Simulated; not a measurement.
# BeZn16Sn15P32 at 2 levels of theory: results, times and hardware

The system is a supercell of composition BeZn16Sn15P32 with a charge of −1 per cell. A run at the HSE06 level (64 atoms, 1×1×1 shifted k mesh) needed 55 s, on one NVIDIA GB200 GPU and 8 threads of an Arm Neoverse V2. Every run below took under a minute.

Cell: 64 atoms, edges of 11.244, 11.244 and 11.281 Å, angles of 90°, 22.28 Å³ per atom. Single points with forces, populations and analysis of states, run with an electronic-structure code. Settings: a 1×1×1 shifted k mesh; spin-polarised; symmetry off. Each one ran with one NVIDIA GB200 GPU and 8 threads of an Arm Neoverse V2.

| Method | Basis | Gap (eV) | Largest force (eV/Å) | Net moment (μB) | Wall time |
| --- | --- | --- | --- | --- | --- |
| r²SCAN | PAW, 500 eV | 0.08 | 0.163 | 0.97 | 7.5 s |
| HSE06 | PAW, 420 eV | – | 0.398 | – | 55 s |

No cost ratio is given, since the runs differ in settings. At one k point in this cell, the results of HSE06 may be off.

The HSE06 run was launched with `dft run in.yaml --threads 8 --pin off --max-ram 118750MiB --runs-dir r --events-out ev --progress --plain --backend cuda --devices 0, --max-vram 170GiB`.

Times are wall-clock times, each measured once on a host shared with other jobs, which makes it rough. Other jobs may have used the GPU too. The program was a development build of December 2026, and later builds may differ in speed. With spin, its times can include a search for a lower state. Gaps lie between the cell's highest filled and lowest empty level on the k mesh. Results belong to these settings; their convergence is not shown here.
